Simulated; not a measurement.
What r²SCAN and CCSD(T) cost for AlSiPH6

AlSiPH6 (SMILES [AlH2][PH][SiH3]) has 9 atoms, and is taken here as neutral and with spin multiplicity 1. A run at the CCSD(T)/def2-TZVP level (147 basis functions) took 19 s, on 1 thread of an AMD EPYC 7R43 (Zen 3).

Neighbour distances include: Si–P 2.26 Å, Al–P 2.32 Å, P–H 1.43 Å, Si–H 1.49 to 1.50 Å. Single points, run with an electronic-structure code. Each run used 1 thread of an AMD EPYC 7R43 (Zen 3).

Method   Basis                       Energy (hartree)  Correlation energy (hartree)  HOMO–LUMO gap (eV)  Dipole (D)  Wall time  Notes
PBE0     def2-TZVPD (183 functions)  −876.53263        –                             5.48                0.53        12 s       also forces
CCSD(T)  def2-TZVP (147 functions)   −875.53462        −0.42269                      –                   –           19 s       15 frozen orbitals

No cost ratio is given, since the runs differ in settings.

Another geometry was used too. Neighbour distances include: Si–P 2.25 Å, Al–P 2.30 Å, P–H 1.40 Å, Si–H 1.46 to 1.47 Å. Single point, run with an electronic-structure code. Settings: def2-SVP (84 functions); no search from other starts. r²SCAN-D4 took 1.9 s on 1 thread of an AMD EPYC 7R43 (Zen 3). Result: energy −876.50896 hartree, HOMO–LUMO gap 4.08 eV.

The CCSD(T)/def2-TZVP run was launched with:
    dft run input.yaml --threads 1 --pin off --max-ram 2610MiB --events-out events.jsonl --progress --plain --runs-dir runs

Times are wall-clock times, each measured once on a shared host, where other jobs can slow it. The program was a development build of December 2026, and later builds may differ in speed. Unless noted, its times include a search for a lower state from other starts. The results hold for the settings shown, and need not be converged.
